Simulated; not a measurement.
# The cost of calculations on TlS

The system is a crystal of composition TlS. A run at the r²SCAN level (2 atoms, 16×16×16 k mesh) needed 25 s, on 1 thread of an Intel Xeon at 2.7 GHz.

Starting cell: 2 atoms, space group I4/mmm, edges of 4.231 Å, angles of 123°, 123° and 84.9°, 25.45 Å³ per atom. Relaxation of cell and atoms, computed with an electronic-structure code. Further output: fields on a grid. Settings: plane waves to 420 eV with PAW; a 16×16×16 k mesh; no spin polarisation. PBE took 76 s on 1 thread of an Intel Xeon at 2.7 GHz. Result: relaxed volume 25.27 Å³/atom, no gap.

Another cell: 2 atoms, space group I4/mmm, edges of 4.202 Å, angles of 122.3°, 122.3° and 86.1°, 25.27 Å³ per atom. Single point with forces and stress, run with an electronic-structure code. Settings: plane waves to 500 eV with PAW; a 16×16×16 k mesh; no spin polarisation. r²SCAN took 25 s on 1 thread of an Intel Xeon at 2.7 GHz. Result: no gap, pressure −1.6 GPa.

The r²SCAN run was launched with `dft run input.yaml --threads 1 --pin off --max-ram 2560MiB --backend cpu --events-out ev --progress --plain --runs-dir out`.

Each time is the wall time of a single run on a shared host, where other jobs can slow it. The program was a development build of December 2026, and later builds may differ in speed. The results hold for the settings shown, and need not be converged.
